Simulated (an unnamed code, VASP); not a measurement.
# Timings for AuHgF3: r²SCAN

The system is a crystal of composition AuHgF3. A relaxation of cell and atoms at the r²SCAN+rVV10 level (10 atoms, 6×6×6 k mesh) needed 50 s in the unnamed code, on 4 threads of an Arm Neoverse V2.

Starting cell: 10 atoms, space group I4/mcm, edges of 6.077 Å, angles of 117.2°, 117.2° and 94.9°, 16.47 Å³ per atom. Relaxation of cell and atoms, run with the unnamed code. Settings: plane waves to 500 eV with PAW; a 6×6×6 k mesh; no spin polarisation. r²SCAN+rVV10 took 50 s on 4 threads of an Arm Neoverse V2. Result: relaxed volume 16.27 Å³/atom, no gap.

The cell is the same as at the start above. Single point with forces and stress, computed with VASP 6.6.1. Settings: plane waves to 600 eV with PAW (Au, F, Hg); a 6×6×6 k mesh; no spin polarisation; PBEsol. Result: no gap, pressure 0.0 GPa, largest force 0.031 eV/Å.

The r²SCAN+rVV10 run was launched with `dft run input.yaml --threads 4 --pin off --max-ram 4608MiB --backend cpu --events-out ev --progress --plain --runs-dir out`.

Each time is the wall time of a single run on a shared host, where other jobs can slow it. The unnamed code was a development build of December 2026, and later builds may differ in speed. The results hold for the settings shown, and need not be converged.
